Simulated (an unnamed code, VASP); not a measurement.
# How long does HSE06 take for NaFeN?

The system is a crystal of composition NaFeN. A run at the HSE06 level (6 atoms, 6×6×2 k mesh) took 90 s in the unnamed code, on 4 threads of an Intel Xeon at 2.5 GHz (Skylake/Cascade Lake).

Cell: 6 atoms, space group P6_3mc, edges of 2.974, 2.974 and 9.733 Å, angles of 90°, 90° and 120°, 12.42 Å³ per atom. Single points with forces and stress, run with the unnamed code. Settings: no spin polarisation.
- PBE (plane waves to 420 eV with PAW; 6×6×2 mesh; also fields on a grid): 6.4 s on 4 threads of an Intel Xeon at 2.5 GHz (Skylake/Cascade Lake); gap 0.34 eV, pressure 3.7 GPa, largest force 0.126 eV/Å
- r²SCAN (plane waves to 500 eV with PAW; 9×9×2 mesh): 6.0 s on 2 threads of an Arm Neoverse V2; gap 0.58 eV, pressure 0.0 GPa, largest force 0.007 eV/Å
- HSE06 (plane waves to 420 eV with PAW; 6×6×2 mesh; also fields on a grid): 90 s on 4 threads of an Intel Xeon at 2.5 GHz (Skylake/Cascade Lake); gap 1.21 eV, pressure −2.1 GPa, largest force 0.392 eV/Å
- PBE0 (plane waves to 420 eV with PAW; 6×6×2 mesh; also bands on a path): 67 s on 4 threads of an Arm Neoverse V1; gap 1.87 eV, pressure −2.3 GPa, largest force 0.383 eV/Å

No ratio to PBE is drawn for r²SCAN, HSE06 or PBE0, because of different hardware or settings or possibly different loads on the hosts. From PBE to HSE06 the gap goes from 0.34 to 1.21 eV.

Starting cell: 6 atoms, space group P6_3mc, edges of 2.999, 2.999 and 9.888 Å, angles of 90°, 90° and 120°, 12.84 Å³ per atom. Relaxations of cell and atoms, computed with VASP 6.6.1. Settings: plane waves to 600 eV with PAW (Fe, N, Na_pv); a 12×12×2 k mesh; no spin polarisation.
- PBEsol: relaxed volume 12.44 Å³/atom, gap 0.31 eV
- r²SCAN: relaxed volume 12.47 Å³/atom, gap 0.51 eV

From PBEsol to r²SCAN the gap goes from 0.31 to 0.51 eV.

The HSE06 run was launched with `dft run input.yaml --threads 4 --pin off --max-ram 4608MiB --backend cpu --events-out ev --progress --plain --runs-dir out`.

Times are wall-clock times, each measured once on a shared host, where other jobs can slow it. The unnamed code was a development build of December 2026, and later builds may differ in speed. Gaps are read on the k mesh, which can miss the band edges. Results belong to these settings; their convergence is not shown here.
